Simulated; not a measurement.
# NaI: results and run times by method

The system is a crystal of composition NaI. A relaxation of cell and atoms at the r²SCAN level (4 atoms, 6×6×4 k mesh) needed 2.1 min, on 1 thread of a virtual AMD Turin (Zen 5). Every run below took under five minutes.

Starting cell: 4 atoms, space group Pmma, edges of 4.622, 4.270 and 7.798 Å, angles of 90°, 38.48 Å³ per atom. Relaxations of cell and atoms, run with an electronic-structure code. Settings: a 6×6×4 k mesh; no spin polarisation.

| Method | Basis | Relaxed volume (Å³/atom) | Gap (eV) | Wall time | Hardware | Notes |
| --- | --- | --- | --- | --- | --- | --- |
| LDA-D3(BJ) | PAW, 520 eV | 28.68 | 2.38 | 4.5 min | 1 thread, Arm Neoverse N1 |  |
| PBE-D3(BJ) | PAW, 520 eV | 33.15 | 2.49 | 3.7 min | 1 thread, Arm Neoverse N1 |  |
| r²SCAN | PAW, 500 eV | 37.73 | 3.37 | 2.1 min | 1 thread, virtual AMD Turin (Zen 5) | also fields on a grid |

No ratio to PBE-D3(BJ) is drawn for r²SCAN, since the runs differ in hardware and settings.

The r²SCAN run was launched with `dft run input.yaml --threads 1 --pin off --max-ram 3072MiB --backend cpu --events-out ev --progress --plain --runs-dir out`.

Times are wall-clock times, each measured once on a host shared with other jobs, which makes it rough. The times of the program are those of a development build of December 2026. Gaps are read on the k mesh, which can miss the band edges. Results belong to these settings; their convergence is not shown here.
